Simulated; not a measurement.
How long does HSE06 take for In2Te5?

The system is a periodic cell of composition In2Te5. A run at the HSE06 level (14 atoms, 4×2×2 k mesh) needed 5.7 min, on one NVIDIA H100 GPU and 2 threads of an AMD EPYC 7R13 (Zen 3). Every run below took under ten minutes.

Cell: 14 atoms, edges of 4.323, 8.583 and 13.639 Å, angles of 90°, 90° and 75.4°, 34.99 Å³ per atom. Single points with forces, stress and bands on a path, computed with an electronic-structure code. Settings: no spin polarisation. Each run used one NVIDIA H100 GPU and 2 threads of an AMD EPYC 7R13 (Zen 3).

Method  Basis        k mesh  Gap (eV)  Pressure (GPa)  Largest force (eV/Å)  Wall time
PBE     PAW, 420 eV  6×4×2   0.87      1.7             0.212                 53 s
r²SCAN  PAW, 500 eV  6×4×2   1.10      0.8             0.028                 47 s
HSE06   PAW, 420 eV  4×2×2   1.32      0.2             0.188                 5.7 min
PBE0    PAW, 420 eV  4×2×2   1.91      0.1             0.215                 6.8 min

No ratio to PBE is drawn for r²SCAN, HSE06 or PBE0, since the runs differ in settings.

Starting cell: 14 atoms, space group Cmc2_1, edges of 4.320, 8.431 and 13.328 Å, angles of 90°, 90° and 75.2°, 33.52 Å³ per atom. Relaxation of cell and atoms, run with an electronic-structure code. Further output: fields on a grid. Settings: plane waves to 500 eV with PAW; a 6×4×2 k mesh; no spin polarisation. r²SCAN+rVV10 took 2.9 min on one NVIDIA H100 GPU and 2 threads of an AMD EPYC 7R13 (Zen 3). Result: relaxed volume 34.99 Å³/atom, gap 1.09 eV.

Times are wall-clock times, each measured once on a host shared with other jobs, which makes it rough. Other jobs may have used the GPU too. The times of the program are those of a development build of December 2026. Gaps are read on the k mesh, which can miss the band edges. The results hold for the settings shown, and need not be converged.
